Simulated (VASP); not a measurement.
# Ca27PO26: results and run times by method

The system is a supercell of composition Ca27PO26 with a charge of −1 per cell. A run at the r²SCAN level (54 atoms, 2×2×2 k mesh) finished in 10 min in VASP, on one NVIDIA H100 GPU and 4 MPI ranks on an AMD EPYC 7R13 (Zen 3).

Cell: 54 atoms, edges of 10.210 Å, angles of 60°, 13.94 Å³ per atom. Single points with forces and stress, run with VASP 6.6.1. Settings: a 2×2×2 k mesh; no spin polarisation.

| Method | Basis | Largest force (eV/Å) | Wall time | Hardware | Notes |
| --- | --- | --- | --- | --- | --- |
| PBE | PAW (Ca_sv, O, P), 520 eV | 0.022 | 34 min | 1 MPI rank, AMD EPYC (Zen 5) |  |
| r²SCAN | PAW (Ca_sv, O, P), 580 eV | 0.039 | 10 min | 1 × NVIDIA H100 + 4 MPI ranks, AMD EPYC 7R13 (Zen 3) | also field gradients |

No ratio is drawn from the two times, since the runs differ in hardware and settings. The time of r²SCAN includes a first step with PBE, which took 5.1 min.

Each step of the r²SCAN run was launched with `mpirun -np 4 vasp_std > vasp.out`.

Each time is the wall time of a single run on a shared host, where other jobs can slow it. Other jobs may have used the GPU too. Results belong to these settings; their convergence is not shown here.
